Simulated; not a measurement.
# Timings for C3H7Cl2In: SVWN5 and ωB97

C3H7Cl2In (SMILES C[CH](C)[In]([Cl])[Cl]) has 13 atoms, and is taken here as neutral and with spin multiplicity 3, which need not be its ground state. A run at the ωB97/def2-mTZVPP level (182 basis functions) needed 35 s, on 4 threads of an Arm Neoverse V2. Every run below took under a minute.

Neighbour distances: In–Cl 2.33 Å, In–C 2.16 Å, C–C 1.52 Å, C–H 1.09 to 1.10 Å. Single points, run with an electronic-structure code. Settings: unrestricted; core potential. Each run used 4 threads of an Arm Neoverse V2.
- SVWN5 (def2-mTZVP, 158 functions): 6.0 s; energy −1224.67702 hartree
- ωB97 (def2-mTZVPP, 182 functions; also forces): 35 s; energy −1229.06849 hartree, dipole 7.69 D

No cost ratio is given, since the runs differ in settings.

The ωB97/def2-mTZVPP run was launched with `dft run in.yaml --threads 4 --pin off --events-out ev --progress --plain --max-ram 11315MiB`.

Times are wall-clock times, each measured once on a shared host, where other jobs can slow it. The program was a development build of December 2026, and later builds may differ in speed. Unless noted, its times include a search for a lower state from other starts. Results belong to these settings; their convergence is not shown here.
